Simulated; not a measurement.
# Timings for C8H18F2Sn: B2GP-PLYP and PBE-QIDH

C8H18F2Sn (SMILES C[C](C)(C)[Sn]([F])([F])[C](C)(C)C) has 29 atoms, and is taken here as neutral and with spin multiplicity 3, which need not be its ground state. A run at the PBE-QIDH/x2c-TZVPPall level (622 basis functions) took 35 s, on one NVIDIA H100 GPU and 11 threads of an AMD EPYC 7R13 (Zen 3). Every run below took under a minute.

Neighbour distances: Sn–F 1.94 Å, Sn–C 2.16 Å, C–C 1.52 Å, C–H 1.09 to 1.10 Å. Single point, run with an electronic-structure code. Settings: def2-mTZVPP (326 functions); unrestricted; no search from other starts; core potential. B2GP-PLYP (14 frozen orbitals) took 9.0 s on one NVIDIA H100 GPU and 11 threads of an AMD EPYC 7R13 (Zen 3). Result: energy −728.82378 hartree.

Another geometry was used too. Neighbour distances: Sn–F 1.88 to 1.97 Å, Sn–C 2.16 to 2.18 Å, C–C 1.46 to 1.60 Å, C–H 1.02 to 1.19 Å. The geometry need not be a minimum. Single point with forces, run with an electronic-structure code. Settings: x2c-TZVPPall (622 functions); unrestricted. PBE-QIDH (28 frozen orbitals) took 35 s on one NVIDIA H100 GPU and 11 threads of an AMD EPYC 7R13 (Zen 3). Result: energy −6690.80016 hartree.

The PBE-QIDH/x2c-TZVPPall run was launched with `dft run in.yaml --threads 11 --pin off --events-out ev --progress --plain --max-ram 174080MiB --backend cuda --devices 0, --max-vram 75GiB`.

Times are wall-clock times, each measured once on a host shared with other jobs, which makes it rough. The times of the program are those of a development build of December 2026. Unless noted, its times include a search for a lower state from other starts. The results hold for the settings shown, and need not be converged.
